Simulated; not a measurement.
# Timings for CH3FOSn: revPBE and ωB97M-V

CH3FOSn has 7 atoms, and is taken here as neutral and with spin multiplicity 3, which need not be its ground state. A run at the ωB97M-V/def2-mTZVPP level (118 basis functions) finished in 87 s, on 2 threads of an Arm Neoverse V1. Every run below took under five minutes.

Neighbour distances include: Sn–O 2.51 Å, C–F 1.31 Å, C–O 1.19 Å, Sn–H 1.77 Å. Single point with forces, computed with an electronic-structure code. Settings: def2-TZVPD (200 functions); unrestricted; scalar-relativistic; core potential. revPBE-D3(BJ) took 28 s on 2 threads of an Arm Neoverse V1. Result: energy −429.38869 hartree, dipole 3.64 D.

Another geometry was used too. Neighbour distances: C–F 1.50 Å, C–O 1.16 Å, Sn–H 1.70 to 1.74 Å, C–H 1.05 Å. No bond of normal length joins CHFO and SnH2, which come within 2.63 Å. The geometry need not be a minimum. Single point, computed with an electronic-structure code. Settings: def2-mTZVPP (118 functions); unrestricted; core potential. ωB97M-V took 87 s on 2 threads of an Arm Neoverse V1. Result: energy −429.10449 hartree.

The ωB97M-V/def2-mTZVPP run was launched with `dft run in.yaml --threads 2 --pin off --events-out ev --progress --plain --max-ram 4352MiB`.

Times are wall-clock times, each measured once on a host shared with other jobs, which makes it rough. The program was a development build of December 2026, and later builds may differ in speed. Unless noted, its times include a search for a lower state from other starts. Results belong to these settings; their convergence is not shown here.
